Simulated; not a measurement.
# Timings for Li6Si2: PBE, CCSD(T) and more

Li6Si2 has 8 atoms, and is taken here with a charge of +1 and with spin multiplicity 2. A run at the CCSD(T)/def2-TZVP level (158 basis functions) finished in 63 s, on 4 threads of an AMD EPYC 7B13 (Zen 3), building on an earlier run.

Neighbour distances: Si–Si 2.27 Å, Li–Si 2.51 to 2.75 Å, Li–Li 2.88 Å. No bond of normal length joins Li and Li5Si2, which come within 3.25 Å. Single points, run with an electronic-structure code. Settings: unrestricted; no search from other starts. Each run used 4 threads of an AMD EPYC 7B13 (Zen 3).

| Method | Basis | Energy (hartree) | Correlation energy (hartree) | Wall time | Notes |
| --- | --- | --- | --- | --- | --- |
| BLYP-D4 | def2-TZVP (158 functions) | −623.96738 | – | 2.8 s | started from an earlier run |
| PBE-D4 | def2-TZVP (158 functions) | −623.56220 | – | 2.7 s | started from an earlier run |
| B97M-V | def2-TZVP (158 functions) | −623.97779 | – | 10 s | started from an earlier run |
| r²SCAN-D4 | def2-TZVP (158 functions) | −623.90061 | – | 14 s | started from an earlier run |
| HF | 6-31G (80 functions) | −622.34581 | – | 0.95 s |  |
| r²SCANh-D4 | def2-TZVP (158 functions) | −623.89437 | – | 16 s | started from an earlier run |
| ωB97M-V | def2-TZVP (158 functions) | −623.87372 | – | 12 s | started from an earlier run |
| ωB97X-V | def2-TZVP (158 functions) | −623.83300 | – | 25 s | started from an earlier run |
| RPA@PBE | def2-TZVP (158 functions) | −623.28834 | −0.90155 | 4.1 s | 10 frozen orbitals; started from an earlier run |
| CCSD(T) | def2-TZVP (158 functions) | −622.96782 | −0.53274 | 63 s | 10 frozen orbitals; started from an earlier run |

No ratio to PBE-D4/def2-TZVP is drawn for the higher levels, because of different settings or a start from an earlier run. ⟨S²⟩ of the unrestricted determinant reaches 1.54, against 0.75 for a pure spin state. The T1 diagnostic reaches 0.066, so coupled cluster is less dependable here than usual.

The CCSD(T)/def2-TZVP run was launched with `dft run in.yaml --threads 4 --pin off --events-out ev --progress --plain --max-ram 3916MiB`.

Times are wall-clock times, each measured once on a host shared with other jobs, which makes it rough. The program was a development build of December 2026, and later builds may differ in speed. The results hold for the settings shown, and need not be converged.
